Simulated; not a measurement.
The cost of calculations on InGeSiH2

InGeSiH2 has 5 atoms, and is taken here as neutral and with spin multiplicity 2. A run at the CCSD(T)/def2-SVP level (86 basis functions) finished in 39 s, on 1 thread of an Arm Neoverse V1. Every run below took under a minute.

Neighbour distances include: In–Ge 2.95 Å, In–Si 2.73 Å, Ge–Si 2.31 Å, Ge–H 1.74 Å. Single points, run with an electronic-structure code. Settings: unrestricted; core potential. Each run used 1 thread of an Arm Neoverse V1.

Method   Basis                       Energy (hartree)  Correlation energy (hartree)  Wall time  Notes
MP2      def2-TZVPP (168 functions)  −2555.24809       −0.62601                      49 s       18 frozen orbitals
CCSD(T)  def2-SVP (86 functions)     −2554.68477       −0.43477                      39 s       18 frozen orbitals

No ratio is drawn from the two times, since the runs differ in settings. ⟨S²⟩ of the unrestricted determinant reaches 1.13, against 0.75 for a pure spin state.

The CCSD(T)/def2-SVP run was launched with:
    dft run input.yaml --threads 1 --pin off --max-ram 2610MiB --events-out events.jsonl --progress --plain --runs-dir runs

Each time is the wall time of a single run on a shared host, where other jobs can slow it. The times of the program are those of a development build of December 2026. Unless noted, its times include a search for a lower state from other starts. The results hold for the settings shown, and need not be converged.
